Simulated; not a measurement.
# BSiPH5 at 2 levels of theory: results, times and hardware

BSiPH5 (SMILES [BH3-][PH+]=[SiH+]) has 8 atoms, and is taken here with a charge of +1 and with spin multiplicity 1. A run at the r²SCAN-D4/def2-SVP level (75 basis functions) finished in 1.0 s, on 1 thread of an Intel Xeon 6975P-C (Granite Rapids). Every run below took under ten seconds.

Neighbour distances include: Si–P 2.10 Å, B–P 2.09 Å, P–H 1.43 Å, Si–H 1.47 Å. Single points, run with an electronic-structure code. Each one ran with 1 thread of an Intel Xeon 6975P-C (Granite Rapids).
- r²SCAN-D4 (def2-SVP, 75 functions; no search from other starts): 1.0 s; energy −657.96202 hartree, HOMO–LUMO gap 1.45 eV
- HF (STO-3G, 28 functions): 0.10 s; energy −649.43395 hartree

No cost ratio is given, since the runs differ in settings.

The r²SCAN-D4/def2-SVP run was launched with `dft run input.yaml --threads 1 --pin off --max-ram 2610MiB --events-out events.jsonl --progress --plain --runs-dir runs`.

Times are wall-clock times, each measured once on a shared host, where other jobs can slow it. The times of the program are those of a development build of December 2026. Unless noted, its times include a search for a lower state from other starts. The results hold for the settings shown, and need not be converged.
